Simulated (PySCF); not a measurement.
# C6H5BSe: results and run times by method

C6H5BSe (SMILES C#CBc1cc[se]c1) has 13 atoms, and is taken here as neutral and with spin multiplicity 1. An NMR calculation at the PBE0/pcSseg-1 level (185 basis functions) took 20 s in PySCF, on 1 thread of an Arm Neoverse V2. Every run below took under a minute.

Neighbour distances include: C–Se 1.84 to 1.86 Å, C–C 1.21 to 1.43 Å, B–C 1.50 to 1.54 Å, C–H 1.05 to 1.08 Å. NMR calculations, run with PySCF 2.14.0 (with in-house routines). Settings: pcSseg-1 (185 functions); density fitting. Each run used 1 thread of an Arm Neoverse V2.

| Method | Mean C shielding (ppm) | Mean H shielding (ppm) | HOMO–LUMO gap (eV) | Wall time |
| --- | --- | --- | --- | --- |
| OPBE | 55.8 | 24.63 | 3.19 | 29 s |
| PBE0 | 47.7 | 24.67 | 4.92 | 20 s |

At the same numerical settings on the same kind of machine, PBE0 took about 0.68 times as long as OPBE. A ratio under one can come from fewer iterations or a quieter host.

Times are wall-clock times, each measured once on a shared host, where other jobs can slow it. Results belong to these settings; their convergence is not shown here.
